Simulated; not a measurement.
Cd16Si16P31Br: results and run times by method

The system is a supercell of composition Cd16Si16P31Br. A run at the HSE06 level (64 atoms, 1×1×1 k mesh) finished in 52 s, on one NVIDIA H100 GPU and 2 threads of an AMD EPYC 7R13 (Zen 3).

Cell: 64 atoms, edges of 11.289, 11.289 and 10.501 Å, angles of 90°, 20.91 Å³ per atom. Single points with forces, populations and analysis of states, run with an electronic-structure code. Settings: plane waves to 420 eV with PAW; no spin polarisation. Hardware for each run: one NVIDIA H100 GPU and 2 threads of an AMD EPYC 7R13 (Zen 3).

Method  k mesh         Gap (eV)  Largest force (eV/Å)  Wall time  Notes
PBE     1×1×1 shifted  0.58      0.154                 6.2 s      symmetry off
HSE06   1×1×1          0.87      0.444                 52 s

No cost ratio is given, since the runs differ in settings.

The HSE06 run was launched with:
    dft run in.yaml --threads 2 --pin off --max-ram 20900MiB --runs-dir r --events-out ev --progress --plain --backend cuda --devices 0, --max-vram 18GiB

Times are wall-clock times, each measured once on a shared host, where other jobs can slow it. Other jobs may have used the GPU too. The program was a development build of December 2026, and later builds may differ in speed. Gaps lie between the cell's highest filled and lowest empty level on the k mesh. The results hold for the settings shown, and need not be converged.
